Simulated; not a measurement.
How long does CCSD(T) take for AlSi2NH3Cl?

AlSi2NH3Cl has 8 atoms, and is taken here as neutral and with spin multiplicity 1. A run at the CCSD(T)/def2-SVP level (101 basis functions) finished in 5.1 s, on 2 threads of an Intel Xeon Platinum 8375C (Ice Lake). Every run below took under ten seconds.

Neighbour distances include: Si–Cl 2.33 Å, Al–Cl 2.50 Å, Si–N 1.72 to 1.79 Å, Al–N 1.92 Å. Single points, run with an electronic-structure code. Each run used 2 threads of an Intel Xeon Platinum 8375C (Ice Lake).

Method   Basis                       Energy (hartree)  Correlation energy (hartree)  HOMO–LUMO gap (eV)  Dipole (D)  Wall time  Notes
PBE0     def2-TZVPD (239 functions)  −1337.70847       –                             3.73                1.86        7.8 s      also forces
MP2      def2-TZVPP (241 functions)  −1336.27803       −0.67648                      –                   –           9.0 s      21 frozen orbitals
CCSD(T)  def2-SVP (101 functions)    −1335.68844       −0.59632                      –                   –           5.1 s      21 frozen orbitals

No ratio to PBE0/def2-TZVPD is drawn for MP2/def2-TZVPP or CCSD(T)/def2-SVP, since the runs differ in settings.

The CCSD(T)/def2-SVP run was launched with:
    dft run input.yaml --threads 2 --pin off --max-ram 4350MiB --events-out events.jsonl --progress --plain --runs-dir runs

Each time is the wall time of a single run on a host shared with other jobs, which makes it rough. The times of the program are those of a development build of December 2026. Unless noted, its times include a search for a lower state from other starts. Results belong to these settings; their convergence is not shown here.
